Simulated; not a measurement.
# Timings for BaTl2: PBE and r²SCAN

The system is a crystal of composition BaTl2. A relaxation of cell and atoms at the r²SCAN level (6 atoms, 9×9×6 k mesh) needed 2.8 min, on 1 thread of an Intel Xeon Platinum 8375C (Ice Lake). Every run below took under five minutes.

Starting cell: 6 atoms, space group P6_3/mmc, edges of 5.294, 5.294 and 8.628 Å, angles of 90°, 90° and 120°, 34.91 Å³ per atom. Relaxations of cell and atoms, run with an electronic-structure code. Settings: no spin polarisation.
- PBE-D3(BJ) (plane waves to 420 eV with PAW; 12×12×6 mesh): 98 s on 1 thread of an Intel Xeon 6975P-C (Granite Rapids); relaxed volume 33.86 Å³/atom, no gap
- r²SCAN (plane waves to 500 eV with PAW; 9×9×6 mesh): 2.8 min on 1 thread of an Intel Xeon Platinum 8375C (Ice Lake); relaxed volume 34.59 Å³/atom, no gap

No cost ratio is given, since the runs differ in hardware and settings.

The r²SCAN run was launched with `dft run input.yaml --threads 1 --pin off --max-ram 2560MiB --backend cpu --events-out ev --progress --plain --runs-dir out`.

Each time is the wall time of a single run on a shared host, where other jobs can slow it. The times of the program are those of a development build of December 2026. Results belong to these settings; their convergence is not shown here.
